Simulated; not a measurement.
Timings for C4B2: PBE, PBE0 and more

C4B2 has 6 atoms, and is taken here with a charge of −1 and with spin multiplicity 2. A run at the PBE0-D4/def2-TZVPD level (222 basis functions) needed 9.0 s, on 4 threads of an Arm Neoverse V2, building on an earlier run. Every run below took under a minute.

Neighbour distances: C–C 1.24 to 1.29 Å, B–C 1.38 to 1.56 Å. Single points, run with an electronic-structure code. Settings: def2-TZVPD (222 functions); unrestricted; no search from other starts; started from an earlier run. Each run used 4 threads of an Arm Neoverse V2.

Method     Energy (hartree)  Wall time
PBE-D4     −201.69936        6.5 s
r²SCAN-D4  −201.84371        16 s
PBE0-D4    −201.69840        9.0 s

No ratio to PBE-D4 is drawn for r²SCAN-D4 or PBE0-D4, because of a start from an earlier run. ⟨S²⟩ of the unrestricted determinant reaches 1.10, against 0.75 for a pure spin state.

The PBE0-D4 run was launched with:
    dft run in.yaml --threads 4 --pin off --events-out ev --progress --plain --max-ram 3916MiB

Each time is the wall time of a single run on a shared host, where other jobs can slow it. The program was a development build of December 2026, and later builds may differ in speed. Results belong to these settings; their convergence is not shown here.
